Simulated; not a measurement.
Timings for CaGaN: PBE, r²SCAN and more

The system is a crystal of composition CaGaN. A relaxation of cell and atoms at the r²SCAN level (6 atoms, 10×10×6 k mesh) needed 4.8 min, on 1 thread of an Arm Neoverse V1.

Starting cell: 6 atoms, space group P4/nmm, edges of 3.570, 3.570 and 7.558 Å, angles of 90°, 16.05 Å³ per atom. Relaxations of cell and atoms, run with an electronic-structure code. Settings: no spin polarisation.

Method  Basis                         k mesh   Relaxed volume (Å³/atom)  Gap (eV)  Wall time  Hardware                                         Notes
PBE     PAW (an earlier set), 420 eV  9×9×4    16.26                     none      40 s       2 threads, Intel Xeon Platinum 8375C (Ice Lake)
PBEsol  PAW (an earlier set), 420 eV  9×9×4    15.53                     none      38 s       2 threads, Intel Xeon Platinum 8375C (Ice Lake)
r²SCAN  PAW, 500 eV                   10×10×6  15.88                     none      4.8 min    1 thread, Arm Neoverse V1                        also fields on a grid

No ratio to PBE is drawn for r²SCAN, since the runs differ in hardware and settings.

The r²SCAN run was launched with:
    dft run input.yaml --threads 1 --pin off --max-ram 2560MiB --backend cpu --events-out ev --progress --plain --runs-dir out

Times are wall-clock times, each measured once on a shared host, where other jobs can slow it. The times of the program are those of a development build of December 2026. Results belong to these settings; their convergence is not shown here.
